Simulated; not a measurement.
How long does HSE06 take for CaIrO3?

The system is a crystal of composition CaIrO3. A run at the HSE06 level (10 atoms, 6×6×4 k mesh) needed 48 s, on one NVIDIA H100 GPU and 2 threads of an AMD EPYC 7R13 (Zen 3). Every run below took under five minutes.

Cell: 10 atoms, space group Cmcm, edges of 5.179, 5.179 and 7.302 Å, angles of 90°, 90° and 144.6°, 11.34 Å³ per atom. Single points with forces and stress, run with an electronic-structure code. Settings: no spin polarisation.

Method  Basis        k mesh  Gap (eV)  Pressure (GPa)  Largest force (eV/Å)  Wall time  Hardware                                            Notes
PBE     PAW, 420 eV  7×7×3   none      3.8             0.111                 11 s       4 threads, Arm Neoverse V2                          also bands on a path
r²SCAN  PAW, 500 eV  7×7×3   none      −1.6            0.260                 34 s       4 threads, Arm Neoverse V1                          also bands on a path, fields on a grid and band characters
HSE06   PAW, 420 eV  6×6×4   none      −4.0            0.536                 48 s       1 × NVIDIA H100 + 2 threads, AMD EPYC 7R13 (Zen 3)
PBE0    PAW, 420 eV  6×6×4   none      −4.1            0.589                 4.0 min    1 × NVIDIA H100 + 2 threads, AMD EPYC 7R13 (Zen 3)

No ratio to PBE is drawn for r²SCAN, HSE06 or PBE0, since the runs differ in hardware and settings.

The starting cell is the same as above. Relaxations of cell and atoms, computed with an electronic-structure code. Settings: a 9×9×4 k mesh; no spin polarisation. Hardware for each run: 4 threads of an Arm Neoverse V2.

Method  Basis        Relaxed volume (Å³/atom)  Gap (eV)  Wall time  Notes
PBE     PAW, 420 eV  11.58                     none      69 s
r²SCAN  PAW, 500 eV  11.26                     none      80 s       also fields on a grid

No cost ratio is given, since the runs differ in settings.

The r²SCAN (relaxation) run was launched with:
    dft run input.yaml --threads 4 --pin off --max-ram 11264MiB --backend cpu --events-out ev --progress --plain --runs-dir out

Times are wall-clock times, each measured once on a host shared with other jobs, which makes it rough. Other jobs may have used the GPU too. The program was a development build of December 2026, and later builds may differ in speed. Results belong to these settings; their convergence is not shown here.
